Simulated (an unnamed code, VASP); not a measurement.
# The cost of calculations on CuO

The system is a crystal of composition CuO.

Starting cell: 2 atoms, space group F-43m, edges of 3.291 Å, angles of 60°, 12.60 Å³ per atom. Relaxations of cell and atoms, run with VASP 6.6.1. Settings: plane waves to 600 eV with PAW (Cu, O); no spin polarisation.

| Method | k mesh | Relaxed volume (Å³/atom) | Gap (eV) | Wall time | Hardware |
| --- | --- | --- | --- | --- | --- |
| LDA | 10×10×10 | 10.64 | none | 52 s | 1 MPI rank, Intel Xeon Platinum 8259CL (Cascade Lake) |
| PBE | 10×10×10 | 11.62 | none | 54 s | 1 MPI rank, Intel Xeon Platinum 8259CL (Cascade Lake) |
| r²SCAN | 10×10×10 | 11.16 | none | 6.2 min | 1 MPI rank, Intel Xeon Platinum 8259CL (Cascade Lake) |
| r²SCAN50 | 5×5×5 | 10.80 | none | 23 min | 1 MPI rank, Intel Xeon Platinum 8488C (Sapphire Rapids) |

No ratio to PBE is drawn for r²SCAN or r²SCAN50, because of different hardware or settings or possibly different numbers of steps. The cell relaxes to 11.16 Å³ per atom with r²SCAN, against 11.62 with PBE. The times of r²SCAN and r²SCAN50 include a first step with PBE, which took 30 s and 5.0 s. A busy host probably lengthened the runs of LDA and PBE.

The cell is the same as at the start above. Single points with forces, stress and bands on a path, computed with the unnamed code. Settings: a 6×6×6 k mesh; no spin polarisation. Hardware for each run: 2 threads of an Arm Neoverse V1.

| Method | Basis | Gap (eV) | Pressure (GPa) |
| --- | --- | --- | --- |
| PBE | PAW, 420 eV | none | −9.5 |
| r²SCAN | PAW, 500 eV | none | −14.8 |
| HSE06 | PAW, 420 eV | none | −13.2 |

No ratio to PBE is drawn for r²SCAN or HSE06, since the runs differ in settings.

The HSE06 run was launched with `dft run input.yaml --threads 2 --pin off --max-ram 5632MiB --backend cpu --events-out ev --progress --plain --runs-dir out`.

Each time is the wall time of a single run on a host shared with other jobs, which makes it rough. The unnamed code was a development build of December 2026. The 5×5×5 mesh is coarse, and a denser one would cost more. The results hold for the settings shown, and need not be converged.
